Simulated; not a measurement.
# Timings for CH5N2O: HF and r²SCAN

CH5N2O (SMILES NNC[O-]) has 9 atoms, and is taken here with a charge of −1 and with spin multiplicity 1. A run at the r²SCAN-D4/def2-SVPD level (123 basis functions) took 2.2 s, on 2 threads of an Arm Neoverse V1. Every run below took under ten seconds.

Neighbour distances include: C–O 1.28 Å, N–N 1.44 Å, C–N 1.52 Å, N–H 1.02 to 1.04 Å. Single points, run with an electronic-structure code. Each one ran with 2 threads of an Arm Neoverse V1.

| Method | Basis | Energy (hartree) | Wall time | Notes |
| --- | --- | --- | --- | --- |
| r²SCAN-D4 | def2-SVPD (123 functions) | −225.52086 | 2.2 s | no search from other starts |
| HF | STO-3G (25 functions) | −221.35098 | 0.10 s |  |

No ratio is drawn from the two times, since the runs differ in settings.

The r²SCAN-D4/def2-SVPD run was launched with `dft run input.yaml --threads 2 --pin off --max-ram 4350MiB --events-out events.jsonl --progress --plain --runs-dir runs`.

Each time is the wall time of a single run on a host shared with other jobs, which makes it rough. The program was a development build of December 2026, and later builds may differ in speed. Unless noted, its times include a search for a lower state from other starts. Results belong to these settings; their convergence is not shown here.
